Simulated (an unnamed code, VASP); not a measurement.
# How long does r²SCAN take for Mg8?

The system is a supercell of composition Mg8. A run at the r²SCAN+rVV10 level (8 atoms, 21×21×5 k mesh) finished in 27 min in VASP, with 1 MPI rank on an AMD EPYC (Zen 5).

Cell: 8 atoms, edges of 3.196, 3.196 and 20.744 Å, angles of 90°, 90° and 120°, 22.94 Å³ per atom. Single point with forces and fields on a grid, run with the unnamed code. Settings: plane waves to 420 eV with PAW (an earlier set); an 18×18×4 k mesh; no spin polarisation; PBE. Result: no gap.

Another structure of this composition: 8 atoms, edges of 3.174, 3.174 and 20.602 Å, angles of 90°, 90° and 120°, 22.47 Å³ per atom. Single point with forces, stress and fields on a grid, computed with VASP 6.6.1. Settings: plane waves to 580 eV with PAW (Mg); a 21×21×5 k mesh; no spin polarisation. r²SCAN+rVV10 took 27 min with 1 MPI rank on an AMD EPYC (Zen 5). Result: no gap, pressure −0.3 GPa.

The time of r²SCAN+rVV10 includes a first step with PBE, which took 5.0 min.

Each step of the r²SCAN+rVV10 run was launched with `mpirun -np 1 vasp_std > vasp.out`.

Each time is the wall time of a single run on a shared host, where other jobs can slow it. Results belong to these settings; their convergence is not shown here.
